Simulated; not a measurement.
# How long does CCSD(T) take for C2HBNaO?

C2HBNaO (SMILES C#[C][Na-][B]=O) has 6 atoms, and is taken here with a charge of −1 and with spin multiplicity 1. A run at the CCSD(T)/def2-SVPD level (109 basis functions) finished in 3.6 s, on 2 threads of an Arm Neoverse V1.

Neighbour distances include: Na–C 2.34 Å, Na–B 2.57 Å, B–O 1.23 Å, C–C 1.24 Å. Single points, run with an electronic-structure code. Each one ran with 2 threads of an Arm Neoverse V1.

| Method | Basis | Energy (hartree) | Correlation energy (hartree) | HOMO–LUMO gap (eV) | Wall time | Notes |
| --- | --- | --- | --- | --- | --- | --- |
| PBE0 | def2-TZVPD (195 functions) | −338.95962 | – | 5.16 | 5.1 s | also forces |
| MP2 | def2-TZVPPD (203 functions) | −338.62169 | −0.81399 | – | 4.2 s | 5 frozen orbitals |
| CCSD(T) | def2-SVPD (109 functions) | −338.14655 | −0.59809 | – | 3.6 s | 5 frozen orbitals |

No ratio to PBE0/def2-TZVPD is drawn for MP2/def2-TZVPPD or CCSD(T)/def2-SVPD, since the runs differ in settings.

Another geometry was used too. Neighbour distances include: Na–C 2.30 Å, Na–B 2.31 Å, B–O 1.21 Å, C–C 1.21 Å. Single point, run with an electronic-structure code. Settings: def2-SVPD (109 functions); no search from other starts. r²SCAN-D4 took 1.9 s on 2 threads of an Arm Neoverse V1. Result: energy −338.88156 hartree.

The CCSD(T)/def2-SVPD run was launched with `dft run input.yaml --threads 2 --pin off --max-ram 4350MiB --events-out events.jsonl --progress --plain --runs-dir runs`.

Each time is the wall time of a single run on a shared host, where other jobs can slow it. The program was a development build of December 2026, and later builds may differ in speed. Unless noted, its times include a search for a lower state from other starts. The results hold for the settings shown, and need not be converged.
